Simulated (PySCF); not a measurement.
What KT2 and WP04 cost for C8H4N2

C8H4N2 (SMILES C=C1C=C(C#N)C=C1C#N) has 14 atoms, and is taken here as neutral and with spin multiplicity 1. An NMR calculation at the WP04/pcSseg-1 level (190 basis functions) took 27 s in PySCF, on 1 thread of an Arm Neoverse V2. Every run below took under a minute.

Neighbour distances: C–N 1.15 Å, C–C 1.34 to 1.48 Å, C–H 1.07 to 1.08 Å. NMR calculation, run with PySCF 2.14.0 (with in-house routines). Settings: pcSseg-1 (190 functions); density fitting; continuum solvent, methanol. WP04 took 27 s on 1 thread of an Arm Neoverse V2. Result: mean C shielding 39.7 ppm, mean H shielding 24.57 ppm, HOMO–LUMO gap 3.35 eV.

Another geometry was used too. Neighbour distances: C–N 1.15 Å, C–C 1.34 to 1.48 Å, C–H 1.08 Å. NMR calculation, computed with PySCF 2.14.0 (with in-house routines). Settings: 6-31G* (148 functions); density fitting. KT2 took 28 s on 1 thread of an Arm Neoverse V2. Result: mean C shielding 81.7 ppm, mean H shielding 25.86 ppm, HOMO–LUMO gap 2.30 eV.

Times are wall-clock times, each measured once on a shared host, where other jobs can slow it. The results hold for the settings shown, and need not be converged.
